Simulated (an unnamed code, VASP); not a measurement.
# BaBOF3 at 2 levels of theory: results, times and hardware

The system is a periodic cell of composition BaBOF3. A run at the r²SCAN level (24 atoms, 3×4×3 k mesh) finished in 1.8 min in the unnamed code, on 1 thread of an Arm Neoverse V1.

Cell: 24 atoms, space group Pnma, edges of 8.780, 5.410 and 7.160 Å, angles of 90°, 14.17 Å³ per atom. Single points with forces, stress, populations and field gradients, run with the unnamed code. Settings: a 3×4×3 k mesh. Each one ran with 1 thread of an Arm Neoverse V1.

| Method | Basis | Gap (eV) | Pressure (GPa) | Largest force (eV/Å) | Wall time | Notes |
| --- | --- | --- | --- | --- | --- | --- |
| PBE+SOC | fully relativistic PAW, 420 eV | 5.78 | −0.5 | 0.003 | 11 min | noncollinear spin |
| r²SCAN | PAW, 500 eV | 6.46 | −3.7 | 0.444 | 1.8 min | no spin polarisation |

No cost ratio is given, since the runs differ in settings.

The cell is the same as above. Single point with forces, stress and field gradients, run with VASP 6.6.1. Settings: plane waves to 580 eV with PAW (B, Ba_sv, F, O); a 3×4×3 k mesh; no spin polarisation. r²SCAN result: gap 6.45 eV, pressure −3.0 GPa, largest force 0.432 eV/Å.

The r²SCAN (unnamed code) run was launched with `dft run input.yaml --threads 1 --pin off --max-ram 3072MiB --backend cpu --events-out ev --progress --plain --runs-dir out`.

Each time is the wall time of a single run on a shared host, where other jobs can slow it. The unnamed code was a development build of December 2026, and later builds may differ in speed. With spin, its times can include a search for a lower state. Gaps are read on the k mesh, which can miss the band edges. Results belong to these settings; their convergence is not shown here.
